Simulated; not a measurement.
# How long does CCSD(T) take for C2H4BFZn?

C2H4BFZn (SMILES C=[C]([ZnH])BF) has 9 atoms, and is taken here as neutral and with spin multiplicity 1. A run at the CCSD(T)/def2-SVP level (107 basis functions) took 16 s, on 2 threads of an Intel Xeon at 2.7 GHz.

Neighbour distances include: Zn–C 1.95 Å, B–F 1.33 Å, C–C 1.35 Å, B–C 1.54 Å. Single points, computed with an electronic-structure code. Hardware for each run: 2 threads of an Intel Xeon at 2.7 GHz.

| Method | Basis | Energy (hartree) | Correlation energy (hartree) | HOMO–LUMO gap (eV) | Dipole (D) | Wall time | Notes |
| --- | --- | --- | --- | --- | --- | --- | --- |
| PBE0 | def2-TZVPD (238 functions) | −1982.31798 | – | 5.70 | 1.81 | 10 s | also forces |
| MP2 | def2-TZVPP (244 functions) | −1981.59329 | −1.50778 | – | – | 7.8 s | 9 frozen orbitals |
| CCSD(T) | def2-SVP (107 functions) | −1980.54150 | −0.93896 | – | – | 16 s | 9 frozen orbitals |

No ratio to PBE0/def2-TZVPD is drawn for MP2/def2-TZVPP or CCSD(T)/def2-SVP, since the runs differ in settings.

Another geometry was used too. Neighbour distances include: Zn–C 2.00 Å, B–F 1.33 Å, C–C 1.33 Å, B–C 1.53 Å. Single point, computed with an electronic-structure code. Settings: def2-SVP (107 functions); no search from other starts. r²SCAN-D4 took 2.5 s on 2 threads of an Intel Xeon at 2.7 GHz. Result: energy −1982.16820 hartree.

The CCSD(T)/def2-SVP run was launched with `dft run input.yaml --threads 2 --pin off --max-ram 4350MiB --events-out events.jsonl --progress --plain --runs-dir runs`.

Times are wall-clock times, each measured once on a shared host, where other jobs can slow it. The times of the program are those of a development build of December 2026. Unless noted, its times include a search for a lower state from other starts. The results hold for the settings shown, and need not be converged.
